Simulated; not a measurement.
# Timings for GaSe4: PBE and r²SCAN

The system is a crystal of composition GaSe4. A run at the r²SCAN level (10 atoms, 12×12×2 k mesh) took 1.9 min, on 1 thread of an Intel Xeon at 2.7 GHz.

Cell: 10 atoms, space group P-3m1, edges of 3.789, 3.789 and 21.973 Å, angles of 90°, 90° and 120°, 27.32 Å³ per atom. Single points with forces and stress, run with an electronic-structure code. Settings: no spin polarisation. Each run used 1 thread of an Intel Xeon at 2.7 GHz.

| Method | Basis | k mesh | Gap (eV) | Pressure (GPa) | Largest force (eV/Å) | Wall time |
| --- | --- | --- | --- | --- | --- | --- |
| PBE | PAW, 420 eV | 6×6×1 | 0.57 | 0.1 | 0.020 | 9.7 s |
| r²SCAN | PAW, 500 eV | 12×12×2 | 0.56 | −1.5 | 0.278 | 1.9 min |

No cost ratio is given, since the runs differ in settings.

The r²SCAN run was launched with `dft run input.yaml --threads 1 --pin off --max-ram 2560MiB --backend cpu --events-out ev --progress --plain --runs-dir out`.

Each time is the wall time of a single run on a host shared with other jobs, which makes it rough. The program was a development build of December 2026, and later builds may differ in speed. Gaps are read on the k mesh, which can miss the band edges. Results belong to these settings; their convergence is not shown here.
